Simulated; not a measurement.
# Timings for C4H11GaSi: PBE, CCSD(T) and more

C4H11GaSi has 17 atoms, and is taken here with a charge of +1 and with spin multiplicity 2. A run at the CCSD(T)/def2-TZVPP level (368 basis functions) took 1.9 min, on one NVIDIA H100 GPU and 2 threads of an AMD EPYC 7R13 (Zen 3). Every run below took under five minutes.

Neighbour distances include: Ga–C 1.96 Å, Si–C 1.87 to 1.89 Å, C–C 1.34 to 1.49 Å, Ga–H 1.57 Å. Single points, run with an electronic-structure code. Settings: unrestricted. Each run used one NVIDIA H100 GPU and 2 threads of an AMD EPYC 7R13 (Zen 3).

| Method | Basis | Energy (hartree) | Correlation energy (hartree) | Wall time | Notes |
| --- | --- | --- | --- | --- | --- |
| PBE-D4 | def2-TZVPP (368 functions) | −2372.43966 | – | 11 s |  |
| r²SCAN-D4 | def2-TZVPP (368 functions) | −2372.96592 | – | 10 s |  |
| B3LYP-D4 | def2-TZVPP (368 functions) | −2373.20424 | – | 6.5 s |  |
| PBE0-D4 | def2-TZVPP (368 functions) | −2372.53276 | – | 7.0 s |  |
| ωB97M-V | def2-TZVPP (368 functions) | −2372.87130 | – | 11 s |  |
| B2PLYP | def2-TZVPP (368 functions) | −2372.45166 | – | 12 s | 18 frozen orbitals |
| MP2 | def2-QZVPP (717 functions) | −2371.14022 | −1.27666 | 17 s | 18 frozen orbitals |
| CCSD(T) | def2-TZVPP (368 functions) | −2370.90094 | −1.09462 | 1.9 min | 18 frozen orbitals |

No ratio to PBE-D4/def2-TZVPP is drawn for the higher levels, because of different settings or searches for a lower state.

The CCSD(T)/def2-TZVPP run was launched with `dft run in.yaml --threads 2 --pin off --events-out ev --progress --plain --max-ram 22528MiB --backend cuda --devices 0, --max-vram 18GiB`.

Each time is the wall time of a single run on a shared host, where other jobs can slow it. Other jobs may have used the GPU too. The program was a development build of December 2026, and later builds may differ in speed. Unless noted, its times include a search for a lower state from other starts. Results belong to these settings; their convergence is not shown here.
